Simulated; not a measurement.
# The cost of calculations on Al3BN4

The system is a periodic cell of composition Al3BN4. A run at the HSE06 level (96 atoms, 1×1×1 shifted k mesh) took 4.5 min, on 7 threads of an Arm Neoverse V2.

Cell: 96 atoms, space group P1, edges of 9.330, 10.495 and 9.480 Å, angles of 90°, 9.67 Å³ per atom. Single point with forces, populations and analysis of states, run with an electronic-structure code. Settings: plane waves to 420 eV with PAW; a 1×1×1 shifted k mesh; no spin polarisation; symmetry off. HSE06 took 4.5 min on 7 threads of an Arm Neoverse V2. Result: gap 4.51 eV, largest force 0.256 eV/Å.

Starting cell: 96 atoms, edges of 8.912, 10.290 and 9.577 Å, angles of 90°, 9.15 Å³ per atom. Relaxation of the atoms and part of the cell, computed with an electronic-structure code. Further output: populations. Settings: plane waves to 420 eV with PAW; a 1×1×1 shifted k mesh; no spin polarisation; symmetry off. PBEsol took 3.9 min on 7 threads of an Arm Neoverse V2. Result: relaxed volume 9.67 Å³/atom, gap 3.18 eV.

The HSE06 run was launched with `dft run in.yaml --threads 7 --pin off --max-ram 13300MiB --runs-dir r --events-out ev --progress --plain`.

Times are wall-clock times, each measured once on a host shared with other jobs, which makes it rough. The times of the program are those of a development build of December 2026. Gaps are read on the k mesh, which can miss the band edges. The 1×1×1 mesh is coarse, and a denser one would cost more. The results hold for the settings shown, and need not be converged.
